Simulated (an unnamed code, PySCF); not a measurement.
# Timings for Si2H4SF2: CCSD(T) and more

Si2H4SF2 (SMILES F[SiH2]S[SiH2]F) has 9 atoms, and is taken here as neutral and with spin multiplicity 1. A run at the CCSD(T)/def2-TZVPP level (244 basis functions) finished in 2.2 min in the unnamed code, on 4 threads of an Arm Neoverse V2.

Neighbour distances: Si–S 2.12 Å, Si–F 1.60 Å, Si–H 1.48 Å. Single points, computed with the unnamed code. Each run used 4 threads of an Arm Neoverse V2.

| Method | Basis | Energy (hartree) | Correlation energy (hartree) | HOMO–LUMO gap (eV) | Dipole (D) | Wall time | Notes |
| --- | --- | --- | --- | --- | --- | --- | --- |
| LDA | def2-TZVPP (244 functions) | −1174.59019 | – | 5.79 | – | 1.1 s |  |
| revPBE-D4 | def2-TZVPP (244 functions) | −1179.32488 | – | 6.00 | – | 1.8 s |  |
| B97M-V | def2-TZVPP (244 functions) | −1179.25488 | – | 6.58 | – | 9.0 s |  |
| r²SCAN-D4 | def2-TZVPP (244 functions) | −1179.41804 | – | 6.60 | 0.11 | 4.7 s | also forces |
| CAM-B3LYP-D4 | def2-TZVPP (244 functions) | −1179.56333 | – | 10.36 | – | 3.5 s |  |
| HSE06-D4 | def2-TZVPP (244 functions) | −1178.97685 | – | 7.25 | – | 3.4 s |  |
| PBE0-D4 | def2-TZVPP (244 functions) | −1179.00598 | – | 8.03 | – | 3.2 s |  |
| B2PLYP | def2-TZVPP (244 functions) | −1179.10504 | – | – | – | 4.9 s | 17 frozen orbitals |
| MP2 | def2-QZVPP (444 functions) | −1177.96361 | −1.00063 | – | – | 18 s | 17 frozen orbitals |
| RPA@PBE | def2-TZVPP (244 functions) | −1178.34096 | −1.49251 | – | – | 4.8 s | 17 frozen orbitals |
| CCSD(T) | def2-TZVPP (244 functions) | −1177.91398 | −0.99063 | – | – | 2.2 min | 17 frozen orbitals |

At the same numerical settings on the same kind of machine, B2PLYP/def2-TZVPP took about 4.3 times as long as LDA/def2-TZVPP, RPA@PBE/def2-TZVPP about 4.1 times and CCSD(T)/def2-TZVPP about 120 times. No ratio to LDA/def2-TZVPP is drawn for r²SCAN-D4/def2-TZVPP or MP2/def2-QZVPP, since the runs differ in settings.

Another geometry was used too. Neighbour distances: Si–S 2.14 Å, Si–F 1.62 Å, Si–H 1.48 to 1.49 Å. NMR calculations, run with PySCF 2.14.0 (with in-house routines). Settings: pcSseg-2 (257 functions); density fitting. Each run used 1 thread of an Arm Neoverse V1.

| Method | Mean H shielding (ppm) | HOMO–LUMO gap (eV) |
| --- | --- | --- |
| PBE | 25.24 | 5.84 |
| B3LYP | 25.77 | 7.44 |

The CCSD(T)/def2-TZVPP run was launched with `dft run in.yaml --threads 4 --pin off --events-out ev --progress --plain --max-ram 10444MiB`.

Times are wall-clock times, each measured once on a host shared with other jobs, which makes it rough. The times of the unnamed code are those of a development build of December 2026. Unless noted, its times include a search for a lower state from other starts. Results belong to these settings; their convergence is not shown here.
